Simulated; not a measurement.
# Timings for CH6S2SeSi: r²SCAN and PBE0

CH6S2SeSi (SMILES C[Se][SiH](S)S) has 11 atoms, and is taken here as neutral and with spin multiplicity 3, which need not be its ground state. A run at the PBE0/def2-SVPD level (187 basis functions) finished in 26 s, on 2 threads of an Arm Neoverse V2. Every run below took under a minute.

Neighbour distances include: Si–Se 2.27 Å, C–Se 1.97 Å, Si–S 2.15 to 2.16 Å, S–H 1.35 Å. Single point, run with an electronic-structure code. Settings: def2-SVPD (187 functions); unrestricted. PBE0 took 26 s on 2 threads of an Arm Neoverse V2. Result: energy −3527.69550 hartree.

Another geometry was used too. Neighbour distances include: Si–Se 2.27 Å, C–Se 1.96 Å, Si–S 2.15 to 2.17 Å, S–H 1.32 Å. Single point, run with an electronic-structure code. Settings: def2-SVP (130 functions); unrestricted; no search from other starts. r²SCAN-D4 took 7.5 s on 2 threads of an Arm Neoverse V2. Result: energy −3528.29341 hartree.

The PBE0/def2-SVPD run was launched with `dft run input.yaml --threads 2 --pin off --max-ram 4350MiB --events-out events.jsonl --progress --plain --runs-dir runs`.

Each time is the wall time of a single run on a host shared with other jobs, which makes it rough. The times of the program are those of a development build of December 2026. Unless noted, its times include a search for a lower state from other starts. The results hold for the settings shown, and need not be converged.
